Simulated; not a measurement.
# C6H7Cl3STi: results and run times by method

C6H7Cl3STi has 18 atoms, and is taken here with a charge of −1 and with spin multiplicity 2. A run at the PBE-QIDH/def2-TZVP level (421 basis functions) needed 5.1 min, on 4 threads of an Arm Neoverse V1, building on an earlier run. Every run below took under ten minutes.

Neighbour distances include: Ti–Cl 2.22 to 2.24 Å, Ti–C 2.35 to 2.39 Å, C–S 1.75 to 1.82 Å, C–C 1.42 to 1.44 Å. Single points, run with an electronic-structure code. Settings: def2-TZVP (421 functions); unrestricted; no search from other starts. Each run used 4 threads of an Arm Neoverse V1.
- PBE-D4 (started from an earlier run): 68 s; energy −2860.31593 hartree
- PBE0-D4: 2.9 min; energy −2860.49948 hartree
- PBE-QIDH (31 frozen orbitals; started from an earlier run): 5.1 min; energy −2859.97153 hartree

No ratio to PBE-D4 is drawn for PBE0-D4 or PBE-QIDH, because of different settings or a start from an earlier run. The highest filled level lies above zero in at least one run, where the extra charge is then held only by the finite basis.

The PBE-QIDH run was launched with `dft run in.yaml --threads 4 --pin off --events-out ev --progress --plain --max-ram 6963MiB`.

Each time is the wall time of a single run on a shared host, where other jobs can slow it. The times of the program are those of a development build of December 2026. The results hold for the settings shown, and need not be converged.
